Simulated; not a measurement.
# How long does CCSD(T) take for SiNH3O2?

SiNH3O2 has 7 atoms, and is taken here as neutral and with spin multiplicity 1. A run at the CCSD(T)/def2-SVP level (75 basis functions) took 3.6 s, on 1 thread of an Arm Neoverse V1. Every run below took under ten seconds.

Neighbour distances: Si–O 1.53 to 1.64 Å, Si–N 1.68 Å, O–H 0.96 Å, N–H 1.01 Å. Single points, computed with an electronic-structure code. Settings: def2-SVP (75 functions). Each run used 1 thread of an Arm Neoverse V1.

| Method | Energy (hartree) | Correlation energy (hartree) | Wall time | Notes |
| --- | --- | --- | --- | --- |
| PBE | −495.96053 | – | 1.3 s |  |
| SVWN5 | −493.66198 | – | 0.78 s |  |
| r²SCAN | −496.20375 | – | 3.3 s |  |
| HF | −494.68479 | – | 0.50 s |  |
| CAM-B3LYP | −496.26357 | – | 1.6 s |  |
| PBE0-D4 | −495.98975 | – | 1.4 s |  |
| ωB97M-V | −496.25042 | – | 6.3 s |  |
| B2PLYP | −496.02538 | – | 2.8 s | 8 frozen orbitals |
| MP2 | −495.31637 | −0.63158 | 0.62 s | 8 frozen orbitals |
| RPA@PBE | −495.59708 | −0.95554 | 3.3 s | 8 frozen orbitals |
| CCSD(T) | −495.34949 | −0.66470 | 3.6 s | 8 frozen orbitals |

On like hardware and at like settings, r²SCAN took about 2.6 times as long as PBE, and ωB97M-V about 5.0 times. No ratio to PBE is drawn for some of the others, because of different settings, searches for a lower state or a very short run. MP2 gives 95 % of the correlation energy of CCSD(T).

The CCSD(T) run was launched with `dft run input.yaml --threads 1 --pin off --max-ram 3480MiB --events-out events.jsonl --progress --plain --runs-dir runs`.

Each time is the wall time of a single run on a host shared with other jobs, which makes it rough. The times of the program are those of a development build of December 2026. Unless noted, its times include a search for a lower state from other starts. The results hold for the settings shown, and need not be converged.
